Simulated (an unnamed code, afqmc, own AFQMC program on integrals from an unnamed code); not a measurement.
# SbH2: results and run times by method

SbH2 has 3 atoms, and is taken here with a charge of −1 and with spin multiplicity 3, which need not be its ground state. A run at the CCSDT(Q)/def2-TZVPD level (74 basis functions) took 3.2 min in the unnamed code, on 1 thread of an Intel Xeon at 2.5 GHz.

Neighbour distances: Sb–H 1.73 Å. Single points, computed with the unnamed code. Settings: core potential.

| Method | Basis | Energy (hartree) | Correlation energy (hartree) | Wall time | Hardware | Notes |
| --- | --- | --- | --- | --- | --- | --- |
| PBE | def2-TZVPD (74 functions) | −241.36835 | – | 9.6 s | 1 thread, Intel Xeon at 2.5 GHz | unrestricted |
| r²SCAN | def2-TZVPD (74 functions) | −241.46808 | – | 31 s | 1 thread, Intel Xeon at 2.5 GHz | unrestricted |
| HF | def2-TZVPD (74 functions) | −240.33899 | – | 7.0 s | 1 thread, Intel Xeon at 2.5 GHz | unrestricted |
| B3LYP | def2-TZVPD (74 functions) | −241.46444 | – | 9.0 s | 1 thread, Intel Xeon at 2.5 GHz | unrestricted |
| PBE0 | def2-TZVPD (74 functions) | −241.37866 | – | 13 s | 1 thread, Intel Xeon at 2.5 GHz | unrestricted |
| ωB97M-V | def2-TZVPD (74 functions) | −241.31970 | – | 32 s | 1 thread, Intel Xeon at 2.5 GHz | unrestricted |
| B2PLYP | def2-TZVPD (74 functions) | −241.08632 | – | 11 s | 1 thread, Intel Xeon at 2.5 GHz | 9 frozen orbitals; unrestricted |
| MP2 | def2-QZVPPD (154 functions) | −240.49417 | −0.13241 | 21 s | 1 thread, Arm Neoverse V1 | 9 frozen orbitals; unrestricted |
| RPA@PBE | def2-TZVPD (74 functions) | −240.58130 | −0.26031 | 16 s | 1 thread, Intel Xeon at 2.5 GHz | 9 frozen orbitals; unrestricted |
| CCSD(T) | def2-TZVPD (74 functions) | −240.49210 | −0.15311 | 42 s | 1 thread, Intel Xeon at 2.5 GHz | 9 frozen orbitals; unrestricted |
| CCSDT(Q) | def2-TZVPD (74 functions) | −240.49335 | −0.15436 | 3.2 min | 1 thread, Intel Xeon at 2.5 GHz | 9 frozen orbitals; unrestricted |
| CCSDTQ | def2-SVPD (48 functions) | −240.45443 | −0.14003 | 43 s | 1 × NVIDIA H100 + 2 threads, AMD EPYC 7R13 (Zen 3) | 9 frozen orbitals; restricted open-shell |

No ratio to PBE/def2-TZVPD is drawn for the higher levels, because of different hardware or settings or searches for a lower state. The highest filled level lies above zero in at least one run, where the extra charge is then held only by the finite basis. CCSDT(Q)/def2-TZVPD lies 1.25 millihartree below CCSD(T)/def2-TZVPD. A busy host probably lengthened the run of CCSDTQ/def2-SVPD.

The geometry is the same as above. Single point, run with afqmc (an in-house AFQMC program). Settings: def2-SVPD (48 functions); unrestricted; 8 correlated electrons; integrals made beforehand. AFQMC/CISD (phaseless, with the CISD trial state; statistical error 0.27 millihartree) result: energy −240.45473 hartree.

Another geometry was used too. Neighbour distances: Sb–H 2.11 to 2.12 Å. The geometry need not be a minimum. Single points, computed with the unnamed code. Settings: def2-SVPD (48 functions); core potential. Each one ran with 1 thread of an Arm Neoverse V1.

| Method | Energy (hartree) | Wall time | Notes |
| --- | --- | --- | --- |
| PBE | −241.34888 | 3.3 s | unrestricted |
| SC-NEVPT2(4,4) | −240.42287 | 4.6 s | frozen core; restricted open-shell; also forces |

No ratio is drawn from the two times, since the runs differ in settings. The highest filled level lies above zero in at least one run, where the extra charge is then held only by the finite basis.

The CCSDT(Q)/def2-TZVPD run was launched with `dft run in.yaml --threads 1 --pin off --events-out ev --progress --plain --max-ram 2393MiB`.

Each time is the wall time of a single run on a shared host, where other jobs can slow it. Other jobs may have used the GPU too. The unnamed code was a development build of December 2026, and later builds may differ in speed. Unless noted, its times include a search for a lower state from other starts. The results hold for the settings shown, and need not be converged.
